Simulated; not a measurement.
# How long does MP2 take for Li10F10?

Li10F10 has 20 atoms, and is taken here as neutral and with spin multiplicity 1. A run at the MP2/def2-SVP level (230 basis functions) needed 6.5 s, on 4 threads of an Arm Neoverse V2, building on an earlier run. Every run below took under a minute.

Neighbour distances: Li–F 1.81 to 2.00 Å, Li–Li 2.41 to 2.72 Å. Single points, run with an electronic-structure code. Settings: no search from other starts. Each one ran with 4 threads of an Arm Neoverse V2.
- PBE-D4 (def2-TZVP, 450 functions; started from an earlier run; also forces): 10 s; energy −1074.29536 hartree, HOMO–LUMO gap 6.70 eV
- revPBE-D4 (def2-TZVP, 450 functions; started from an earlier run): 8.0 s; energy −1075.08882 hartree, HOMO–LUMO gap 6.56 eV
- r²SCAN-D4 (def2-TZVP, 450 functions; started from an earlier run): 16 s; energy −1075.03844 hartree, HOMO–LUMO gap 7.78 eV
- PBE0-D4 (def2-TZVP, 450 functions; started from an earlier run): 20 s; energy −1074.32994 hartree, HOMO–LUMO gap 9.30 eV
- PBE0-DH (def2-mTZVPP, 350 functions; 10 frozen orbitals): 19 s; energy −1074.28867 hartree
- MP2 (def2-SVP, 230 functions; 10 frozen orbitals; started from an earlier run): 6.5 s; energy −1071.55419 hartree, correlation energy −2.07709 hartree

No ratio to PBE-D4/def2-TZVP is drawn for the higher levels, since the runs differ in settings.

The MP2/def2-SVP run was launched with `dft run in.yaml --threads 4 --pin off --events-out ev --progress --plain --max-ram 6963MiB`.

Times are wall-clock times, each measured once on a host shared with other jobs, which makes it rough. The times of the program are those of a development build of December 2026. The results hold for the settings shown, and need not be converged.
